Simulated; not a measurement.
How long does CCSD(T) take for C6H4Se4?

C6H4Se4 (SMILES C1=C[Se]C(=C2[Se]C=C[Se]2)[Se]1) has 14 atoms, and is taken here as neutral and with spin multiplicity 1. A run at the CCSD(T)/def2-TZVPP level (434 basis functions) finished in 86 s, on one NVIDIA H100 GPU and 4 threads of an AMD EPYC 7R13 (Zen 3). Every run below took under five minutes.

Neighbour distances: C–Se 1.88 to 1.90 Å, C–C 1.33 to 1.34 Å, C–H 1.08 Å. Single points, run with an electronic-structure code. Each one ran with one NVIDIA H100 GPU and 4 threads of an AMD EPYC 7R13 (Zen 3).

Method        Basis                       Energy (hartree)  Correlation energy (hartree)  HOMO–LUMO gap (eV)  Dipole (D)  Wall time  Notes
LDA           def2-TZVPP (434 functions)  −9821.52950       –                             1.90                –           2.6 s
BLYP-D4       def2-TZVPP (434 functions)  −9837.39343       –                             1.98                –           3.0 s
B97M-V        def2-TZVPP (434 functions)  −9835.54650       –                             2.40                –           4.5 s
r²SCAN-D4     def2-TZVPP (434 functions)  −9837.11850       –                             2.22                0.73        4.0 s      also forces
CAM-B3LYP-D4  def2-TZVPP (434 functions)  −9837.65284       –                             5.93                –           3.1 s
HSE06-D4      def2-TZVPP (434 functions)  −9835.89685       –                             2.94                –           3.5 s
PBE0-D4       def2-TZVPP (434 functions)  −9835.89735       –                             3.69                –           4.0 s
PBE-QIDH      def2-TZVPP (434 functions)  −9834.56930       –                             –                   –           6.5 s      42 frozen orbitals
MP2           def2-QZVPP (818 functions)  −9832.40387       −3.30777                      –                   –           19 s       42 frozen orbitals
RPA@PBE       def2-TZVPP (434 functions)  −9831.82587       −3.06764                      –                   –           4.6 s      42 frozen orbitals
CCSD(T)       def2-TZVPP (434 functions)  −9831.04712       −2.14958                      –                   –           86 s       42 frozen orbitals

No ratio to LDA/def2-TZVPP is drawn for the higher levels, because of different settings or a GPU on a shared host.

The CCSD(T)/def2-TZVPP run was launched with:
    dft run in.yaml --threads 4 --pin off --events-out ev --progress --plain --max-ram 46080MiB --backend cuda --devices 0, --max-vram 37GiB

Times are wall-clock times, each measured once on a shared host, where other jobs can slow it. Other jobs may have used the GPU too. The program was a development build of December 2026, and later builds may differ in speed. Unless noted, its times include a search for a lower state from other starts. Results belong to these settings; their convergence is not shown here.
